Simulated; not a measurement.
# Timings for C4H12ClN2Sc: revPBE and PBE-QIDH

C4H12ClN2Sc has 20 atoms, and is taken here as neutral and with spin multiplicity 3, which need not be its ground state. A run at the PBE-QIDH/cc-pVDZ level (205 basis functions) needed 89 s, on 4 threads of an AMD EPYC 7R13 (Zen 3). Every run below took under five minutes.

Neighbour distances include: Sc–Cl 2.35 Å, Sc–N 1.97 Å, Sc–C 2.93 Å, C–N 1.44 to 1.45 Å. Single points, run with an electronic-structure code. Settings: unrestricted. Each run used 4 threads of an AMD EPYC 7R13 (Zen 3).

| Method | Basis | Energy (hartree) | Wall time | Notes |
| --- | --- | --- | --- | --- |
| revPBE | def2-SVP (193 functions) | −1489.38643 | 30 s |  |
| PBE-QIDH | cc-pVDZ (205 functions) | −1489.10799 | 89 s | 16 frozen orbitals; also forces |

No cost ratio is given, since the runs differ in settings. A busy host probably lengthened the runs of revPBE/def2-SVP and PBE-QIDH/cc-pVDZ.

The PBE-QIDH/cc-pVDZ run was launched with `dft run in.yaml --threads 4 --pin off --events-out ev --progress --plain --max-ram 46080MiB --backend cpu`.

Times are wall-clock times, each measured once on a shared host, where other jobs can slow it. The program was a development build of December 2026, and later builds may differ in speed. Unless noted, its times include a search for a lower state from other starts. The results hold for the settings shown, and need not be converged.
